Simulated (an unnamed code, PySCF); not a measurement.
# Timings for CH4Cl2Si: LDA, CCSD(T) and more

CH4Cl2Si (SMILES ClC[SiH2]Cl) has 8 atoms, and is taken here as neutral and with spin multiplicity 1. A run at the CCSD(T)/def2-TZVPP level (213 basis functions) needed 1.7 min in the unnamed code, on 2 threads of an Intel Xeon Platinum 8259CL (Cascade Lake).

Neighbour distances include: Si–Cl 2.06 Å, C–Cl 1.79 Å, Si–C 1.87 Å, Si–H 1.48 Å. Single points, computed with the unnamed code. Hardware for each run: 2 threads of an Intel Xeon Platinum 8259CL (Cascade Lake).

| Method | Basis | Energy (hartree) | Correlation energy (hartree) | HOMO–LUMO gap (eV) | Dipole (D) | Wall time | Notes |
| --- | --- | --- | --- | --- | --- | --- | --- |
| LDA | def2-TZVPP (213 functions) | −1245.98532 | – | 5.78 | – | 2.6 s |  |
| BLYP-D4 | def2-TZVPP (213 functions) | −1250.48814 | – | 5.91 | – | 4.1 s |  |
| B97M-V | def2-TZVPP (213 functions) | −1250.19800 | – | 6.64 | – | 16 s |  |
| r²SCAN-D4 | def2-TZVPP (213 functions) | −1250.39956 | – | 6.52 | 0.59 | 9.5 s | also forces |
| HSE06-D4 | def2-TZVPP (213 functions) | −1250.01723 | – | 7.47 | – | 8.0 s |  |
| PBE0-D4 | def2-TZVPP (213 functions) | −1250.04221 | – | 8.26 | – | 7.5 s |  |
| ωB97X-V | def2-TZVPP (213 functions) | −1250.31871 | – | 12.84 | – | 17 s |  |
| PBE-QIDH | def2-TZVPP (213 functions) | −1249.78100 | – | – | – | 12 s | 16 frozen orbitals |
| MP2 | def2-QZVPP (387 functions) | −1249.00849 | −0.73489 | – | – | 39 s | 16 frozen orbitals |
| RPA@PBE | def2-TZVPP (213 functions) | −1249.33831 | −1.15137 | – | – | 9.0 s | 16 frozen orbitals |
| CCSD(T) | def2-TZVPP (213 functions) | −1248.99867 | −0.76166 | – | – | 1.7 min | 16 frozen orbitals |

On like hardware and at like settings, PBE-QIDH/def2-TZVPP took about 4.6 times as long as LDA/def2-TZVPP, RPA@PBE/def2-TZVPP about 3.4 times and CCSD(T)/def2-TZVPP about 40 times. No ratio to LDA/def2-TZVPP is drawn for r²SCAN-D4/def2-TZVPP or MP2/def2-QZVPP, since the runs differ in settings.

Another geometry was used too. Neighbour distances include: Si–Cl 2.07 Å, C–Cl 1.79 Å, Si–C 1.88 Å, Si–H 1.49 Å. NMR calculation, run with PySCF 2.14.0 (with in-house routines). Settings: pcSseg-2 (221 functions); density fitting; ωB97X-D. Result: mean C shielding 153.8 ppm, mean H shielding 27.45 ppm, HOMO–LUMO gap 11.77 eV.

The CCSD(T)/def2-TZVPP run was launched with `dft run in.yaml --threads 2 --pin off --events-out ev --progress --plain --max-ram 4352MiB`.

Each time is the wall time of a single run on a host shared with other jobs, which makes it rough. The times of the unnamed code are those of a development build of December 2026. Unless noted, its times include a search for a lower state from other starts. The results hold for the settings shown, and need not be converged.
